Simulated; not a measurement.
How long does HSE06 take for W19Se35?

The system is a supercell of composition W19Se35 with a charge of −2 per cell. A run at the HSE06 level (54 atoms, 1×1×1 shifted k mesh) took 1.9 min, on one NVIDIA H100 GPU and 2 threads of an AMD EPYC 7R13 (Zen 3), building on an earlier run.

Cell: 54 atoms, edges of 9.750, 9.750 and 12.826 Å, angles of 90°, 90° and 120°, 19.55 Å³ per atom. Single points with forces, computed with an electronic-structure code. Settings: a 1×1×1 shifted k mesh; spin-polarised; total moment held. Each run used one NVIDIA H100 GPU and 2 threads of an AMD EPYC 7R13 (Zen 3).

Method  Basis                         Gap (eV)  Largest force (eV/Å)  Net moment (μB)  Wall time  Notes
LDA     PAW (an earlier set), 420 eV  0.07      1.042                 2.00             9.0 s
PBE     PAW (an earlier set), 550 eV  0.07      0.025                 2.00             10 s
r²SCAN  PAW (an earlier set), 500 eV  0.09      0.476                 2.00             12 s
HSE06   PAW (an earlier set), 420 eV  –         0.704                 –                1.9 min    started from an earlier run; also populations, field gradients and analysis of states

No ratio to PBE is drawn for r²SCAN or HSE06, since the runs differ in settings. At one k point in this cell, the results of HSE06 may be off.

Times are wall-clock times, each measured once on a host shared with other jobs, which makes it rough. Other jobs may have used the GPU too. The times of the program are those of a development build of December 2026. With spin, its times can include a search for a lower state. Gaps lie between the cell's highest filled and lowest empty level on the k mesh. The 1×1×1 mesh is coarse, and a denser one would cost more. The results hold for the settings shown, and need not be converged.
